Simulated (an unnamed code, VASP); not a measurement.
The cost of calculations on BeSe

The system is a crystal of composition BeSe. A run at the G₀W₀@PBE level (4 atoms, 6×6×4 k mesh) needed 97 s in the unnamed code, on 2 threads of an Arm Neoverse V1.

Cell: 4 atoms, space group P6_3mc, edges of 3.640, 3.640 and 6.003 Å, angles of 90°, 90° and 120°, 17.22 Å³ per atom. Single points, computed with the unnamed code. Settings: no spin polarisation. Each one ran with 2 threads of an Arm Neoverse V1.

Method      Basis        k mesh   Gap (eV)  Pressure (GPa)  Largest force (eV/Å)  Wall time  Notes
PBE         PAW, 420 eV  12×12×4  3.30      0.7             0.002                 7.0 s      also forces, stress and bands on a path
r²SCAN      PAW, 500 eV  6×6×4    3.71      0.0             0.000                 4.2 s      also forces and stress
HF          PAW, 420 eV  6×6×4    9.95      4.6             0.004                 2.1 min    also forces, stress and bands on a path
HSE06       PAW, 420 eV  6×6×4    4.12      −0.7            0.008                 1.9 min    also forces, stress and bands on a path
PBE0        PAW, 420 eV  6×6×4    4.81      −0.7            0.007                 1.9 min    also forces, stress, bands on a path and fields on a grid
G₀W₀@HSE06  PAW, 420 eV  6×6×2    4.75      –               –                     5.0 min    259 empty bands; screening to 140 eV; contour deformation
G₀W₀@LDA    PAW, 420 eV  6×6×2    4.33      –               –                     3.2 min    259 empty bands; screening to 140 eV; contour deformation
G₀W₀@PBE    PAW, 420 eV  6×6×4    4.19      –               –                     97 s       111 empty bands; screening to 80 eV; contour deformation

At the same numerical settings on the same kind of machine, HSE06 took about as long as HF. No ratio to HF is drawn for the other higher levels, since the runs differ in settings. The 4.75 eV of G₀W₀@HSE06 is a quasiparticle gap; its starting point has 4.12 eV.

The cell is the same as above. Single points with forces and stress, run with VASP 6.6.1. Settings: plane waves to 520 eV with PAW (Be, Se); a 6×6×4 k mesh; no spin polarisation.

Method  Gap (eV)  Pressure (GPa)  Largest force (eV/Å)  Notes
PBE     3.28      0.9             0.003
HF      10.10     3.4             0.008                 also fields on a grid
HSE06   4.13      −0.8            0.008

From PBE to HSE06 the gap goes from 3.28 to 4.13 eV.

The starting cell is the same as above. Relaxation of cell and atoms, run with the unnamed code. Settings: plane waves to 420 eV with PAW; a 6×6×4 k mesh; no spin polarisation. HSE06 took 2.2 min on 2 threads of an Arm Neoverse V1. Result: relaxed volume 17.06 Å³/atom, gap 4.09 eV.

Starting cell: 4 atoms, space group P6_3mc, edges of 3.650, 3.650 and 6.019 Å, angles of 90°, 90° and 120°, 17.37 Å³ per atom. Relaxations of cell and atoms, run with the unnamed code. Settings: a 12×12×4 k mesh; no spin polarisation. Each one ran with 2 threads of an Arm Neoverse V1.

Method  Basis        Relaxed volume (Å³/atom)  Gap (eV)  Wall time  Notes
LDA     PAW, 420 eV  16.41                     2.99      19 s
r²SCAN  PAW, 500 eV  17.22                     3.71      38 s       also fields on a grid

No ratio is drawn from the two times, since the runs differ in settings.

The G₀W₀@PBE run was launched with:
    dft run input.yaml --threads 2 --pin off --max-ram 3686MiB --backend cpu --events-out ev --progress --plain --runs-dir out

Times are wall-clock times, each measured once on a shared host, where other jobs can slow it. The times of the unnamed code are those of a development build of December 2026. Gaps are read on the k mesh, which can miss the band edges. Results belong to these settings; their convergence is not shown here.
